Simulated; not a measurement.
# What PBE and CCSD(T) cost for ZrSi4

ZrSi4 has 5 atoms, and is taken here with a charge of +1 and with spin multiplicity 2. A run at the CCSD(T)/def2-TZVP level (188 basis functions) finished in 8.9 min, on 4 threads of an Arm Neoverse V2, building on an earlier run. Every run below took under ten minutes.

Neighbour distances: Zr–Si 2.50 to 2.63 Å, Si–Si 2.27 to 2.39 Å. Single points, run with an electronic-structure code. Settings: unrestricted; no search from other starts. Each run used 4 threads of an Arm Neoverse V2.

| Method | Basis | Energy (hartree) | Correlation energy (hartree) | Wall time | Notes |
| --- | --- | --- | --- | --- | --- |
| BLYP-D4 | def2-TZVP (188 functions) | −1204.71940 | – | 6.0 s | core potential; started from an earlier run |
| PBE-D4 | def2-TZVP (188 functions) | −1204.17770 | – | 4.8 s | core potential; started from an earlier run; also forces |
| r²SCAN-D4 | def2-TZVP (188 functions) | −1204.63584 | – | 30 s | core potential; started from an earlier run |
| HF | STO-3G (63 functions) | −4645.38745 | – | 1.6 s |  |
| B3LYP-D4 | def2-TZVP (188 functions) | −1204.80038 | – | 18 s | core potential; started from an earlier run |
| LC-ωPBE | def2-TZVP (188 functions) | −1204.26401 | – | 18 s | core potential; started from an earlier run |
| PBE0-D4 | def2-TZVP (188 functions) | −1204.22907 | – | 19 s | core potential; started from an earlier run |
| RPA@PBE | def2-TZVP (188 functions) | −1202.98868 | −1.15602 | 7.5 s | 20 frozen orbitals; core potential; started from an earlier run |
| CCSD(T) | def2-TZVP (188 functions) | −1202.69876 | −0.77284 | 8.9 min | 20 frozen orbitals; core potential; started from an earlier run |

No ratio to PBE-D4/def2-TZVP is drawn for the higher levels, since the runs differ in settings. ⟨S²⟩ of the unrestricted determinant reaches 1.65, against 0.75 for a pure spin state. The T1 diagnostic reaches 0.074, so coupled cluster is less dependable here than usual.

The CCSD(T)/def2-TZVP run was launched with `dft run in.yaml --threads 4 --pin off --events-out ev --progress --plain --max-ram 4787MiB`.

Each time is the wall time of a single run on a host shared with other jobs, which makes it rough. The program was a development build of December 2026, and later builds may differ in speed. Results belong to these settings; their convergence is not shown here.
